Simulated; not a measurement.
# What PBE and r²SCAN cost for GeF3

The system is a crystal of composition GeF3. A run at the r²SCAN level (4 atoms, 10×10×10 k mesh) needed 7.0 s, on 1 thread of an Intel Xeon Platinum 8375C (Ice Lake). Every run below took under a minute.

Cell: 4 atoms, space group Pm-3m, edges of 4.005 Å, angles of 90°, 16.06 Å³ per atom. Single points with forces and stress, run with an electronic-structure code. Settings: a 10×10×10 k mesh; no spin polarisation. Each one ran with 1 thread of an Intel Xeon Platinum 8375C (Ice Lake).
- PBE (plane waves to 420 eV with PAW; also bands on a path, DOS, Bader charges and populations): 34 s; no gap, pressure 0.0 GPa
- r²SCAN (plane waves to 500 eV with PAW): 7.0 s; no gap, pressure −3.8 GPa

No ratio is drawn from the two times, since the runs differ in settings.

The r²SCAN run was launched with `dft run input.yaml --threads 1 --pin off --max-ram 2560MiB --backend cpu --events-out ev --progress --plain --runs-dir out`.

Each time is the wall time of a single run on a host shared with other jobs, which makes it rough. The program was a development build of December 2026, and later builds may differ in speed. The results hold for the settings shown, and need not be converged.
